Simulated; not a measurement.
C4H6F4 at 8 levels of theory: results, times and hardware

C4H6F4 has 14 atoms, and is taken here with a charge of +1 and with spin multiplicity 2. A run at the CCSD(T)/def2-TZVPP level (332 basis functions) needed 3.9 min, on one NVIDIA H100 GPU and 2 threads of an AMD EPYC 7R13 (Zen 3). Every run below took under five minutes.

Neighbour distances: C–F 1.35 to 1.39 Å, C–C 1.51 to 1.52 Å, C–H 1.09 to 1.10 Å. Single points, computed with an electronic-structure code. Settings: unrestricted. Hardware for each run: one NVIDIA H100 GPU and 2 threads of an AMD EPYC 7R13 (Zen 3).

Method     Basis                       Energy (hartree)  Correlation energy (hartree)  Wall time  Notes
PBE-D4     def2-TZVPP (332 functions)  −554.67431        –                             19 s
r²SCAN-D4  def2-TZVPP (332 functions)  −554.98712        –                             11 s
B3LYP-D4   def2-TZVPP (332 functions)  −555.24043        –                             15 s
PBE0-D4    def2-TZVPP (332 functions)  −554.66328        –                             11 s
ωB97M-V    def2-TZVPP (332 functions)  −555.04391        –                             33 s
B2PLYP     def2-TZVPP (332 functions)  −554.86016        –                             18 s       8 frozen orbitals
MP2        def2-QZVPP (636 functions)  −554.32535        −1.79994                      57 s       8 frozen orbitals
CCSD(T)    def2-TZVPP (332 functions)  −554.26271        −1.76136                      3.9 min    8 frozen orbitals

No ratio to PBE-D4/def2-TZVPP is drawn for the higher levels, because of different settings or searches for a lower state.

The CCSD(T)/def2-TZVPP run was launched with:
    dft run in.yaml --threads 2 --pin off --events-out ev --progress --plain --max-ram 32768MiB --backend cuda --devices 0, --max-vram 18GiB

Each time is the wall time of a single run on a shared host, where other jobs can slow it. Other jobs may have used the GPU too. The times of the program are those of a development build of December 2026. Unless noted, its times include a search for a lower state from other starts. The results hold for the settings shown, and need not be converged.
